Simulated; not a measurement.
# Timings for Na32TeF31: PBEsol and HSE06

The system is a supercell of composition Na32TeF31. A relaxation of the atoms at the HSE06 level (64 atoms, 1×1×1 shifted k mesh) needed 24 s, on one NVIDIA GB200 GPU and 8 threads of an Arm Neoverse V2. Every run below took under a minute.

Starting cell: 64 atoms, edges of 9.260 Å, angles of 90°, 12.41 Å³ per atom. Relaxation of the atoms, run with an electronic-structure code. Further output: populations and analysis of states. Settings: plane waves to 420 eV with PAW; a 1×1×1 shifted k mesh; spin-polarised; symmetry off. HSE06 took 24 s on one NVIDIA GB200 GPU and 8 threads of an Arm Neoverse V2. Result: gap 1.66 eV, net moment 1.00 μB.

Starting cell: 64 atoms, edges of 9.260 Å, angles of 90°, 12.41 Å³ per atom. Its atoms' positions may differ from those above. Relaxation of the atoms, run with an electronic-structure code. Further output: populations. Settings: plane waves to 420 eV with PAW; a 1×1×1 shifted k mesh; spin-polarised; symmetry off. PBEsol took 9.7 s on one NVIDIA GB200 GPU and 8 threads of an Arm Neoverse V2. Result: gap 0.34 eV, net moment 1.00 μB.

The HSE06 run was launched with `dft run in.yaml --threads 8 --pin off --max-ram 118750MiB --runs-dir r --events-out ev --progress --plain --backend cuda --devices 0, --max-vram 170GiB`.

Each time is the wall time of a single run on a host shared with other jobs, which makes it rough. Other jobs may have used the GPU too. The times of the program are those of a development build of December 2026. With spin, its times can include a search for a lower state. Gaps lie between the cell's highest filled and lowest empty level on the k mesh. Results belong to these settings; their convergence is not shown here.
